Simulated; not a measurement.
# What r²SCAN and CCSD(T) cost for C6H4ClFO

C6H4ClFO (SMILES Oc1c(F)cccc1Cl) has 13 atoms, and is taken here as neutral and with spin multiplicity 1. A run at the CCSD(T)/def2-SVP level (150 basis functions) needed 42 s, on 4 threads of an AMD EPYC 7R43 (Zen 3). Every run below took under a minute.

Neighbour distances include: C–Cl 1.76 Å, C–F 1.34 Å, C–O 1.35 Å, C–C 1.40 to 1.41 Å. Single points, run with an electronic-structure code. Hardware for each run: 4 threads of an AMD EPYC 7R43 (Zen 3).
- MP2 (def2-TZVPP, 346 functions; 13 frozen orbitals): 14 s; energy −865.10074 hartree, correlation energy −1.61080 hartree
- CCSD(T) (def2-SVP, 150 functions; 13 frozen orbitals): 42 s; energy −864.22813 hartree, correlation energy −1.36598 hartree

No cost ratio is given, since the runs differ in settings.

Another geometry was used too. Neighbour distances include: C–Cl 1.74 Å, C–F 1.34 Å, C–O 1.34 Å, C–C 1.38 to 1.40 Å. Single point, computed with an electronic-structure code. Settings: def2-SVP (150 functions); no search from other starts. r²SCAN-D4 took 2.3 s on 4 threads of an AMD EPYC 7R43 (Zen 3). Result: energy −865.62381 hartree.

The CCSD(T)/def2-SVP run was launched with `dft run input.yaml --threads 4 --pin off --max-ram 7830MiB --events-out events.jsonl --progress --plain --runs-dir runs`.

Times are wall-clock times, each measured once on a host shared with other jobs, which makes it rough. The times of the program are those of a development build of December 2026. Unless noted, its times include a search for a lower state from other starts. The results hold for the settings shown, and need not be converged.
